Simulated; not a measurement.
# MgGeHO at 6 levels of theory: results, times and hardware

MgGeHO has 4 atoms, and is taken here as neutral and with spin multiplicity 2. A run at the CCSD(T)/def2-TZVPP level (125 basis functions) needed 88 s, on 2 threads of an Arm Neoverse V1. Every run below took under five minutes.

Neighbour distances: Ge–O 1.75 Å, Mg–O 1.81 Å, Ge–H 1.63 Å. Single points, computed with an electronic-structure code. Settings: def2-TZVPP (125 functions); unrestricted. Hardware for each run: 2 threads of an Arm Neoverse V1.
- PBE-D4: 3.1 s; energy −2352.43813 hartree
- r²SCAN-D4: 8.5 s; energy −2352.87822 hartree
- B3LYP-D4: 3.7 s; energy −2353.02762 hartree
- PBE0-D4: 3.6 s; energy −2352.50232 hartree
- ωB97M-V: 15 s; energy −2352.80111 hartree
- CCSD(T) (11 frozen orbitals): 88 s; energy −2351.16185 hartree, correlation energy −0.68001 hartree

No ratio to PBE-D4 is drawn for the higher levels, because of different settings or searches for a lower state.

The CCSD(T) run was launched with `dft run in.yaml --threads 2 --pin off --events-out ev --progress --plain --max-ram 4352MiB`.

Times are wall-clock times, each measured once on a shared host, where other jobs can slow it. The times of the program are those of a development build of December 2026. Unless noted, its times include a search for a lower state from other starts. The results hold for the settings shown, and need not be converged.
